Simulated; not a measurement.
# How long does HSE06 take for Y3Sc5O12?

The system is a periodic cell of composition Y3Sc5O12. A run at the HSE06 level (80 atoms, 1×1×1 shifted k mesh) took 38 s, on one NVIDIA H100 GPU and 4 threads of an AMD EPYC 7R13 (Zen 3).

Cell: 80 atoms, space group P1, edges of 10.076 Å, angles of 90°, 12.79 Å³ per atom. Single point with forces, populations and analysis of states, run with an electronic-structure code. Settings: plane waves to 420 eV with PAW; a 1×1×1 shifted k mesh; no spin polarisation; symmetry off. HSE06 took 38 s on one NVIDIA H100 GPU and 4 threads of an AMD EPYC 7R13 (Zen 3). Result: gap 6.20 eV, largest force 0.072 eV/Å.

Starting cell: 80 atoms, space group P1, edges of 10.075 Å, angles of 90°, 12.78 Å³ per atom. Relaxation of the atoms and part of the cell, run with an electronic-structure code. Further output: populations and fields on a grid. Settings: plane waves to 420 eV with PAW; a 1×1×1 shifted k mesh; no spin polarisation; symmetry off. PBEsol took 15 s on one NVIDIA H100 GPU and 4 threads of an AMD EPYC 7R13 (Zen 3). Result: relaxed volume 12.79 Å³/atom, gap 4.39 eV.

The HSE06 run was launched with `dft run in.yaml --threads 4 --pin off --max-ram 42750MiB --runs-dir r --events-out ev --progress --plain --backend cuda --devices 0, --max-vram 37GiB`.

Times are wall-clock times, each measured once on a shared host, where other jobs can slow it. Other jobs may have used the GPU too. The program was a development build of December 2026, and later builds may differ in speed. Gaps are read on the k mesh, which can miss the band edges. Results belong to these settings; their convergence is not shown here.
